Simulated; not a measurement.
# What PBE and PBE0 cost for CH5BSi2

CH5BSi2 (SMILES BC#[Si][SiH3]) has 9 atoms, and is taken here as neutral and with spin multiplicity 1. A geometry optimisation at the PBE0-D4/def2-TZVP level (166 basis functions) finished in 2.2 min, on 2 threads of an Arm Neoverse V1. Every run below took under five minutes.

Neighbour distances at the start include: Si–Si 2.27 Å, Si–C 1.71 Å, B–C 1.48 Å, Si–H 1.47 to 1.48 Å. Geometry optimisation, run with an electronic-structure code. Settings: def2-TZVP (166 functions). PBE0-D4 took 2.2 min on 2 threads of an Arm Neoverse V1. Result: energy −644.60689 hartree, dipole 1.05 D.

Neighbour distances at the start include: Si–Si 1.97 Å, Si–C 1.35 Å, B–C 1.68 Å, Si–H 1.49 Å. Geometry optimisation, run with an electronic-structure code. Settings: def2-SVP (89 functions). PBE-D4 took 58 s on 2 threads of an Arm Neoverse V2. Result: energy −644.23781 hartree, dipole 1.65 D.

The PBE0-D4/def2-TZVP run was launched with `dft run in.yaml --threads 2 --pin off --events-out ev --progress --plain --max-ram 4352MiB`.

Each time is the wall time of a single run on a shared host, where other jobs can slow it. The times of the program are those of a development build of December 2026. Unless noted, its times include a search for a lower state from other starts. The results hold for the settings shown, and need not be converged.
